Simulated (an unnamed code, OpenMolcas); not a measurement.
# Timings for CH4F2OSi: PBE, CCSD(T) and more

CH4F2OSi has 9 atoms, and is taken here with a charge of +1 and with spin multiplicity 2. A run at the CCSD(T)/cc-pVDZ level (94 basis functions) took 5.0 min in the unnamed code, on 1 thread of an Arm Neoverse V1. Every run below took under ten minutes.

Neighbour distances include: Si–F 1.59 Å, Si–O 1.62 Å, Si–C 1.83 Å, O–H 0.96 Å. Single points, computed with the unnamed code. Settings: cc-pVDZ (94 functions); unrestricted. Each run used 1 thread of an Arm Neoverse V1.

| Method | Energy (hartree) | Correlation energy (hartree) | Wall time | Notes |
| --- | --- | --- | --- | --- |
| PBE | −604.19237 | – | 38 s |  |
| SVWN5 | −601.32438 | – | 16 s |  |
| r²SCAN | −604.49811 | – | 72 s |  |
| HF | −602.64180 | – | 14 s |  |
| B3LYP | −604.67061 | – | 26 s |  |
| PBE0 | −604.21188 | – | 23 s |  |
| ωB97M-V | −604.53368 | – | 6.0 min |  |
| B2PLYP | −604.25618 | – | 73 s | 9 frozen orbitals |
| MP2 | −603.39063 | −0.74883 | 17 s | 9 frozen orbitals |
| CCSD(T) | −603.44454 | −0.80274 | 5.0 min | 9 frozen orbitals |

No ratio to PBE is drawn for the higher levels, because of different settings or searches for a lower state. MP2 gives 93 % of the correlation energy of CCSD(T).

The geometry is the same as above. Single points, run with OpenMolcas 26.06. Settings: cc-pVDZ (94 functions); unrestricted. Hardware for each run: 1 thread of an Intel Xeon Platinum 8259CL (Cascade Lake).

| Method | Energy (hartree) |
| --- | --- |
| PBE | −604.19237 |
| r²SCAN | −604.49812 |
| HF | −602.62450 |
| PBE0 | −604.21188 |

The CCSD(T) run was launched with `dft run molecule.yaml --threads 1 --pin off --max-ram 3480MiB --events-out events.jsonl --progress --plain --runs-dir runs`.

Each time is the wall time of a single run on a host shared with other jobs, which makes it rough. The times of the unnamed code are those of a development build of December 2026. Unless noted, its times include a search for a lower state from other starts. Results belong to these settings; their convergence is not shown here.
